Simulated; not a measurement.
# The cost of calculations on C2H9BGe

C2H9BGe (SMILES CC[BH][GeH3]) has 13 atoms, and is taken here as neutral and with spin multiplicity 1. A run at the CCSD(T)/def2-TZVPP level (267 basis functions) needed 4.3 min, on 4 threads of an Arm Neoverse V1.

Neighbour distances include: B–Ge 2.07 Å, C–C 1.52 Å, B–C 1.55 Å, Ge–H 1.54 Å. Single points, run with an electronic-structure code. Each run used 4 threads of an Arm Neoverse V1.

| Method | Basis | Energy (hartree) | Correlation energy (hartree) | HOMO–LUMO gap (eV) | Dipole (D) | Wall time | Notes |
| --- | --- | --- | --- | --- | --- | --- | --- |
| PBE-D4 | def2-TZVPP (267 functions) | −2183.00790 | – | 3.86 | 1.43 | 3.4 s | also forces |
| r²SCAN-D4 | def2-TZVPP (267 functions) | −2183.40773 | – | 4.44 | 1.44 | 6.0 s | also forces |
| PBE0-D4 | def2-TZVPP (267 functions) | −2183.09134 | – | 6.00 | – | 3.5 s |  |
| ωB97M-V | def2-TZVPP (267 functions) | −2183.29099 | – | 10.08 | 1.42 | 14 s | also forces |
| ωB97X-V | def2-TZVPP (267 functions) | −2183.27137 | – | 10.49 | – | 9.5 s |  |
| B2PLYP | def2-TZVPP (267 functions) | −2183.00576 | – | – | – | 7.0 s | 12 frozen orbitals |
| MP2 | def2-QZVPP (530 functions) | −2182.09817 | −1.01431 | – | – | 33 s | 12 frozen orbitals |
| CCSD(T) | def2-TZVPP (267 functions) | −2181.83871 | −0.80190 | – | – | 4.3 min | 12 frozen orbitals |

At the same numerical settings on the same kind of machine, r²SCAN-D4/def2-TZVPP took about 1.8 times as long as PBE-D4/def2-TZVPP, and ωB97M-V/def2-TZVPP about 4.1 times. No ratio to PBE-D4/def2-TZVPP is drawn for the other higher levels, since the runs differ in settings.

The CCSD(T)/def2-TZVPP run was launched with `dft run in.yaml --threads 4 --pin off --events-out ev --progress --plain --max-ram 10444MiB`.

Each time is the wall time of a single run on a shared host, where other jobs can slow it. The program was a development build of December 2026, and later builds may differ in speed. Unless noted, its times include a search for a lower state from other starts. Results belong to these settings; their convergence is not shown here.
